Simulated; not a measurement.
# The cost of calculations on TaI3

The system is a crystal of composition TaI3. A run at the r²SCAN level (8 atoms, 6×6×3 k mesh) needed 2.1 min, on 2 threads of an Arm Neoverse V2.

Cell: 8 atoms, space group Pm-3m, edges of 7.931, 7.931 and 11.216 Å, angles of 45°, 45° and 60°, 44.10 Å³ per atom. Single points with forces, stress, populations and fields on a grid, run with an electronic-structure code. Settings: a 6×6×3 k mesh; spin-polarised. Each one ran with 2 threads of an Arm Neoverse V2.
- PBE (plane waves to 420 eV with PAW; started from an earlier run; also bands on a path, DOS and Bader charges): 4.9 min; no gap, pressure 0.0 GPa
- r²SCAN (plane waves to 500 eV with PAW): 2.1 min; no gap, pressure 0.1 GPa

No cost ratio is given, since the runs differ in settings.

The r²SCAN run was launched with `dft run input.yaml --threads 2 --pin off --max-ram 2662MiB --backend cpu --events-out ev --progress --plain --runs-dir out`.

Times are wall-clock times, each measured once on a host shared with other jobs, which makes it rough. The program was a development build of December 2026, and later builds may differ in speed. With spin, its times can include a search for a lower state. Results belong to these settings; their convergence is not shown here.
